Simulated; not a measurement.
# The cost of calculations on B5N6

B5N6 has 11 atoms, and is taken here with a charge of −1 and with spin multiplicity 1. A run at the RPA@PBE/def2-SVPD level (220 basis functions) needed 9.5 s, on 4 threads of an Arm Neoverse V1, building on an earlier run. Every run below took under a minute.

Neighbour distances: N–N 1.37 Å, B–N 1.25 to 1.48 Å. Single points, computed with an electronic-structure code. Settings: no search from other starts; started from an earlier run. Hardware for each run: 4 threads of an Arm Neoverse V1.

| Method | Basis | Energy (hartree) | Correlation energy (hartree) | HOMO–LUMO gap (eV) | Wall time | Notes |
| --- | --- | --- | --- | --- | --- | --- |
| BLYP-D4 | def2-TZVPD (407 functions) | −453.00960 | – | 1.64 | 9.0 s |  |
| PBE-D4 | def2-TZVPD (407 functions) | −452.52771 | – | 1.67 | 10 s | also forces |
| r²SCAN-D4 | def2-TZVPD (407 functions) | −452.81410 | – | 2.04 | 16 s |  |
| HF | def2-TZVPD (407 functions) | −450.38111 | – | 7.79 | 9.5 s |  |
| BHLYP-D4 | def2-TZVPD (407 functions) | −452.83310 | – | 5.24 | 15 s |  |
| PBE0-D4 | def2-TZVPD (407 functions) | −452.52429 | – | 3.57 | 21 s |  |
| MP2 | def2-SVPD (220 functions) | −451.28898 | −1.39107 | – | 5.5 s | 11 frozen orbitals |
| RPA@PBE | def2-SVPD (220 functions) | −451.88770 | −2.09571 | – | 9.5 s | 11 frozen orbitals |

No ratio to PBE-D4/def2-TZVPD is drawn for the higher levels, since the runs differ in settings.

The RPA@PBE/def2-SVPD run was launched with `dft run in.yaml --threads 4 --pin off --events-out ev --progress --plain --max-ram 4787MiB`.

Times are wall-clock times, each measured once on a host shared with other jobs, which makes it rough. The program was a development build of December 2026, and later builds may differ in speed. The results hold for the settings shown, and need not be converged.
